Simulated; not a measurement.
# CH5BFSi at 6 levels of theory: results, times and hardware

CH5BFSi has 9 atoms, and is taken here with a charge of +1 and with spin multiplicity 1. A run at the CCSD(T)/def2-TZVPP level (205 basis functions) needed 66 s, on 2 threads of an Intel Xeon Platinum 8259CL (Cascade Lake).

Neighbour distances include: Si–F 1.92 Å, C–F 1.37 Å, B–C 1.46 Å, Si–H 1.47 Å. Single points, run with an electronic-structure code. Settings: def2-TZVPP (205 functions). Hardware for each run: 2 threads of an Intel Xeon Platinum 8259CL (Cascade Lake).

| Method | Energy (hartree) | Correlation energy (hartree) | HOMO–LUMO gap (eV) | Wall time | Notes |
| --- | --- | --- | --- | --- | --- |
| PBE-D4 | −454.55331 | – | – | 3.3 s |  |
| r²SCAN-D4 | −454.78184 | – | – | 4.7 s |  |
| B3LYP-D4 | −454.93913 | – | – | 4.4 s |  |
| PBE0-D4 | −454.58684 | – | 4.56 | 4.7 s |  |
| ωB97M-V | −454.81241 | – | – | 12 s |  |
| CCSD(T) | −454.13829 | −0.66540 | – | 66 s | 8 frozen orbitals |

With matching settings and hardware, r²SCAN-D4 took about 1.4 times as long as PBE-D4, ωB97M-V about 3.5 times and CCSD(T) about 20 times.

The CCSD(T) run was launched with `dft run in.yaml --threads 2 --pin off --events-out ev --progress --plain --max-ram 4352MiB`.

Each time is the wall time of a single run on a host shared with other jobs, which makes it rough. The program was a development build of December 2026, and later builds may differ in speed. Unless noted, its times include a search for a lower state from other starts. The results hold for the settings shown, and need not be converged.
